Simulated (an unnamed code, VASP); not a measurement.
# Timings for ZnSe2: r²SCAN

The system is a crystal of composition ZnSe2. A relaxation of cell and atoms at the r²SCAN+rVV10 level (3 atoms, 12×12×4 k mesh) finished in 70 s in the unnamed code, on 2 threads of an Arm Neoverse V2.

Starting cell: 3 atoms, space group P-6m2, edges of 3.646, 3.646 and 5.649 Å, angles of 90°, 90° and 120°, 21.68 Å³ per atom. Relaxation of cell and atoms, run with the unnamed code. Further output: fields on a grid. Settings: plane waves to 500 eV with PAW; a 12×12×4 k mesh; no spin polarisation. r²SCAN+rVV10 took 70 s on 2 threads of an Arm Neoverse V2. Result: relaxed volume 22.37 Å³/atom, no gap.

The cell is the same as at the start above. Single point with forces and stress, run with VASP 6.6.1. Settings: plane waves to 520 eV with PAW (Se, Zn); a 9×9×2 k mesh; no spin polarisation; PBEsol. Result: no gap, pressure 0.3 GPa, largest force 0.019 eV/Å.

The r²SCAN+rVV10 run was launched with `dft run input.yaml --threads 2 --pin off --max-ram 2211MiB --backend cpu --events-out ev --progress --plain --runs-dir out`.

Times are wall-clock times, each measured once on a host shared with other jobs, which makes it rough. The times of the unnamed code are those of a development build of December 2026. The 9×9×2 mesh is coarse, and a denser one would cost more. The results hold for the settings shown, and need not be converged.
